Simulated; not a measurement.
# How long does CCSD(T) take for AlN2H9O3?

AlN2H9O3 has 15 atoms, and is taken here as neutral and with spin multiplicity 1. A run at the CCSD(T)/def2-TZVPP level (323 basis functions) finished in 9.0 s, on one NVIDIA H100 GPU and 4 threads of an AMD EPYC 7R13 (Zen 3).

Neighbour distances: Al–O 1.72 to 1.74 Å, Al–N 1.98 Å, O–H 0.95 to 0.96 Å, N–H 1.01 to 1.04 Å. No bond of normal length joins AlNH6O3 and NH3, which come within 1.89 Å. The geometry need not be a minimum. Single points, run with an electronic-structure code.

| Method | Basis | Energy (hartree) | Correlation energy (hartree) | HOMO–LUMO gap (eV) | Wall time | Hardware | Notes |
| --- | --- | --- | --- | --- | --- | --- | --- |
| BLYP-D4 | def2-TZVPP (323 functions) | −583.37226 | – | – | 4.0 s | 1 × NVIDIA H100 + 4 threads, AMD EPYC 7R13 (Zen 3) |  |
| PBE-D4 | def2-TZVPP (323 functions) | −582.91802 | – | – | 7.0 s | 1 × NVIDIA H100 + 4 threads, AMD EPYC 7R13 (Zen 3) |  |
| B97M-V | def2-TZVPP (323 functions) | −583.27993 | – | – | 8.0 s | 1 × NVIDIA H100 + 4 threads, AMD EPYC 7R13 (Zen 3) |  |
| r²SCAN-D4 | def2-TZVPP (323 functions) | −583.23603 | – | – | 4.0 s | 1 × NVIDIA H100 + 4 threads, AMD EPYC 7R13 (Zen 3) |  |
| HF | STO-3G (43 functions) | −573.36900 | – | – | 0.20 s | 4 threads, AMD EPYC 7R13 (Zen 3) |  |
| B3LYP-D4 | def2-TZVPP (323 functions) | −583.48060 | – | – | 5.0 s | 1 × NVIDIA H100 + 4 threads, AMD EPYC 7R13 (Zen 3) |  |
| PBE0-D4 | def2-TZVPP (323 functions) | −582.94947 | – | 8.12 | 3.5 s | 1 × NVIDIA H100 + 4 threads, AMD EPYC 7R13 (Zen 3) |  |
| ωB97M-V | def2-TZVPP (323 functions) | −583.29450 | – | – | 7.0 s | 1 × NVIDIA H100 + 4 threads, AMD EPYC 7R13 (Zen 3) |  |
| PBE-QIDH | def2-TZVPP (323 functions) | −582.82031 | – | – | 6.5 s | 1 × NVIDIA H100 + 4 threads, AMD EPYC 7R13 (Zen 3) | 10 frozen orbitals |
| MP2 | def2-QZVPP (625 functions) | −582.46148 | −1.38643 | – | 6.0 s | 1 × NVIDIA H100 + 4 threads, AMD EPYC 7R13 (Zen 3) | 10 frozen orbitals |
| RPA@PBE | def2-TZVPP (323 functions) | −582.98624 | −2.00219 | – | 4.6 s | 1 × NVIDIA H100 + 4 threads, AMD EPYC 7R13 (Zen 3) | 10 frozen orbitals |
| CCSD(T) | def2-TZVPP (323 functions) | −582.41043 | −1.36006 | – | 9.0 s | 1 × NVIDIA H100 + 4 threads, AMD EPYC 7R13 (Zen 3) | 10 frozen orbitals |

No ratio to PBE-D4/def2-TZVPP is drawn for the higher levels, because of different settings or a GPU on a shared host.

The CCSD(T)/def2-TZVPP run was launched with `dft run in.yaml --threads 4 --pin off --events-out ev --progress --plain --max-ram 66560MiB --backend cuda --devices 0, --max-vram 37GiB`.

Each time is the wall time of a single run on a host shared with other jobs, which makes it rough. Other jobs may have used the GPU too. The times of the program are those of a development build of December 2026. Unless noted, its times include a search for a lower state from other starts. Results belong to these settings; their convergence is not shown here.
